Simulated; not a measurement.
# C5H7BO2 at 2 levels of theory: results, times and hardware

C5H7BO2 (SMILES COC1=CC(O)=CB1) has 15 atoms, and is taken here as neutral and with spin multiplicity 1. A run at the r²SCAN-D4/def2-SVP level (147 basis functions) finished in 1.9 s, on 2 threads of an Intel Xeon 6975P-C (Granite Rapids). Every run below took under ten seconds.

Neighbour distances include: C–O 1.34 to 1.41 Å, C–C 1.34 to 1.47 Å, B–C 1.51 to 1.63 Å, O–H 0.97 Å. Single points, run with an electronic-structure code. Hardware for each run: 2 threads of an Intel Xeon 6975P-C (Granite Rapids).

| Method | Basis | Energy (hartree) | HOMO–LUMO gap (eV) | Wall time | Notes |
| --- | --- | --- | --- | --- | --- |
| r²SCAN-D4 | def2-SVP (147 functions) | −369.49703 | 1.91 | 1.9 s | no search from other starts |
| HF | STO-3G (47 functions) | −363.08881 | – | 0.26 s |  |

No cost ratio is given, since the runs differ in settings.

The r²SCAN-D4/def2-SVP run was launched with `dft run input.yaml --threads 2 --pin off --max-ram 5220MiB --events-out events.jsonl --progress --plain --runs-dir runs`.

Times are wall-clock times, each measured once on a host shared with other jobs, which makes it rough. The times of the program are those of a development build of December 2026. Unless noted, its times include a search for a lower state from other starts. Results belong to these settings; their convergence is not shown here.
